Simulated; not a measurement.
# The cost of calculations on Hf2Cu

The system is a crystal of composition Hf2Cu. A relaxation of cell and atoms at the r²SCAN level (6 atoms, 4×4×4 k mesh) finished in 61 s, on 1 thread of an Arm Neoverse V2.

Starting cell: 6 atoms, space group Fd-3m, edges of 5.418 Å, angles of 60°, 18.74 Å³ per atom. Relaxations of cell and atoms, computed with an electronic-structure code. Settings: a 4×4×4 k mesh; no spin polarisation. Each one ran with 1 thread of an Arm Neoverse V2.
- PBE (plane waves to 420 eV with PAW): 36 s; relaxed volume 20.71 Å³/atom, no gap
- r²SCAN (plane waves to 500 eV with PAW): 61 s; relaxed volume 20.12 Å³/atom, no gap

No cost ratio is given, since the runs differ in settings.

The r²SCAN run was launched with `dft run input.yaml --threads 1 --pin off --max-ram 3072MiB --backend cpu --events-out ev --progress --plain --runs-dir out`.

Times are wall-clock times, each measured once on a shared host, where other jobs can slow it. The program was a development build of December 2026, and later builds may differ in speed. The results hold for the settings shown, and need not be converged.
